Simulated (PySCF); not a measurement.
# What B97-D and PBE0 cost for C4H10GeO2

C4H10GeO2 (SMILES [GeH3][O]C1CCCO1) has 17 atoms, and is taken here as neutral and with spin multiplicity 1. An NMR calculation at the PBE0/pcSseg-1 level (193 basis functions) took 30 s in PySCF, on 1 thread of an Arm Neoverse V1. Every run below took under a minute.

Neighbour distances include: Ge–O 1.77 Å, C–O 1.38 to 1.42 Å, C–C 1.53 to 1.54 Å, Ge–H 1.49 to 1.50 Å. NMR calculations, computed with PySCF 2.14.0 (with in-house routines). Settings: density fitting. Hardware for each run: 1 thread of an Arm Neoverse V1.

| Method | Basis | Mean C shielding (ppm) | Mean H shielding (ppm) | HOMO–LUMO gap (eV) | Wall time | Notes |
| --- | --- | --- | --- | --- | --- | --- |
| B97-D | STO-3G (58 functions) | 178.3 | 31.20 | 7.34 | 11 s | also field gradients |
| OPBE | 6-31G (101 functions) | 142.0 | 29.28 | 5.85 | 22 s |  |
| PBE0 | pcSseg-1 (193 functions) | 125.4 | 28.20 | 8.35 | 30 s | also field gradients |

No ratio to B97-D/STO-3G is drawn for PBE0/pcSseg-1, since the runs differ in settings.

Each time is the wall time of a single run on a shared host, where other jobs can slow it. The results hold for the settings shown, and need not be converged.
